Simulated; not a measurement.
# C4H7NOSi at 3 levels of theory: results, times and hardware

C4H7NOSi (SMILES NC1=C[SiH](O)C=C1) has 14 atoms, and is taken here as neutral and with spin multiplicity 1. A run at the CCSD(T)/def2-SVP level (137 basis functions) finished in 31 s, on 2 threads of an Intel Xeon at 2.7 GHz.

Neighbour distances include: Si–O 1.67 Å, Si–C 1.84 to 1.89 Å, C–N 1.36 Å, C–C 1.34 to 1.50 Å. Single points, computed with an electronic-structure code. Each run used 2 threads of an Intel Xeon at 2.7 GHz.
- MP2 (def2-TZVPP, 326 functions; 11 frozen orbitals): 16 s; energy −575.14143 hartree, correlation energy −1.19550 hartree
- CCSD(T) (def2-SVP, 137 functions; 11 frozen orbitals): 31 s; energy −574.55812 hartree, correlation energy −1.05283 hartree

No cost ratio is given, since the runs differ in settings.

Another geometry was used too. Neighbour distances include: Si–O 1.63 Å, Si–C 1.87 to 1.90 Å, C–N 1.38 Å, C–C 1.33 to 1.47 Å. Single point, computed with an electronic-structure code. Settings: def2-SVP (137 functions); no search from other starts. r²SCAN-D4 took 2.8 s on 2 threads of an Intel Xeon at 2.7 GHz. Result: energy −575.63113 hartree, HOMO–LUMO gap 2.93 eV.

The CCSD(T)/def2-SVP run was launched with `dft run input.yaml --threads 2 --pin off --max-ram 5220MiB --events-out events.jsonl --progress --plain --runs-dir runs`.

Times are wall-clock times, each measured once on a shared host, where other jobs can slow it. The program was a development build of December 2026, and later builds may differ in speed. Unless noted, its times include a search for a lower state from other starts. Results belong to these settings; their convergence is not shown here.
